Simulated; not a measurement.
# CH4CaFN: results and run times by method

CH4CaFN has 8 atoms, and is taken here as neutral and with spin multiplicity 1. A run at the r²SCAN-D4/def2-SVP level (86 basis functions) needed 1.8 s, on 2 threads of an Arm Neoverse V1.

Neighbour distances include: Ca–F 1.89 Å, Ca–N 2.94 Å, Ca–C 2.51 Å, C–N 1.28 Å. Single points, computed with an electronic-structure code. Hardware for each run: 2 threads of an Arm Neoverse V1.

| Method | Basis | Energy (hartree) | Wall time | Notes |
| --- | --- | --- | --- | --- |
| r²SCAN-D4 | def2-SVP (86 functions) | −872.30647 | 1.8 s | no search from other starts |
| HF | STO-3G (32 functions) | −861.24346 | 0.15 s |  |

No cost ratio is given, since the runs differ in settings.

The r²SCAN-D4/def2-SVP run was launched with `dft run input.yaml --threads 2 --pin off --max-ram 4350MiB --events-out events.jsonl --progress --plain --runs-dir runs`.

Times are wall-clock times, each measured once on a shared host, where other jobs can slow it. The times of the program are those of a development build of December 2026. Unless noted, its times include a search for a lower state from other starts. Results belong to these settings; their convergence is not shown here.
